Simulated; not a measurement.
What PBE and B2PLYP cost for C6H5F2

C6H5F2 (SMILES FC1=C[CH+]CC=C1F) has 13 atoms, and is taken here with a charge of +1 and with spin multiplicity 1. A run at the B2PLYP/def2-TZVPP level took 29 s, on 4 threads of an AMD EPYC (Zen 3).

Neighbour distances: C–F 1.29 to 1.31 Å, C–C 1.35 to 1.46 Å, C–H 1.08 to 1.11 Å. Single points, run with an electronic-structure code. Settings: def2-TZVPP. Hardware for each run: 4 threads of an AMD EPYC (Zen 3).

Method     Energy (hartree)  Wall time  Notes
LDA        −427.79966        6.0 s
PBE-D4     −430.71599        10 s
r²SCAN-D4  −430.97597        13 s
B3LYP-D4   −431.20613        12 s
PBE0-D4    −430.72875        13 s
ωB97M-V    −431.04548        27 s
B2PLYP     −430.87287        29 s       8 frozen orbitals

On like hardware and at like settings, r²SCAN-D4 took about 1.3 times as long as PBE-D4, ωB97M-V about 2.7 times and B2PLYP about 2.9 times.

The B2PLYP run was launched with:
    dft run input.yaml --threads 4 --pin off --max-ram 10240MiB --backend cpu --events-out ev --progress --plain --runs-dir out

Times are wall-clock times, each measured once on a shared host, where other jobs can slow it. The program was a development build of December 2026, and later builds may differ in speed. Unless noted, its times include a search for a lower state from other starts. The results hold for the settings shown, and need not be converged.
